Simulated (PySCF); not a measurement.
# GdPH3: results and run times by method

GdPH3 has 5 atoms, and is taken here with a charge of +2 and with spin multiplicity 1. A run at the M06-L level (64 basis functions) finished in 2.2 s in PySCF, on 2 threads of an Arm Neoverse V2, building on an earlier run. Every run below took under ten seconds.

Neighbour distances: Gd–P 3.12 Å, P–H 1.42 Å. Single points with forces, computed with PySCF 2.14.0. Settings: Gd lcecp-0-SVP with ECP54, P def2-SVP, H def2-SVP (64 functions); density fitting; 8 f electrons in the core, outside the multiplicity; started from an earlier run. Each run used 2 threads of an Arm Neoverse V2.

| Method | Energy (hartree) | HOMO–LUMO gap (eV) | Wall time |
| --- | --- | --- | --- |
| revPBE | −372.31909 | 4.28 | 1.6 s |
| M06-L | −372.37068 | 5.25 | 2.2 s |

No ratio is drawn from the two times, because of a start from an earlier run.

The M06-L run was launched with `OMP_NUM_THREADS=2 python run.py`.

Times are wall-clock times, each measured once on a host shared with other jobs, which makes it rough. The results hold for the settings shown, and need not be converged.
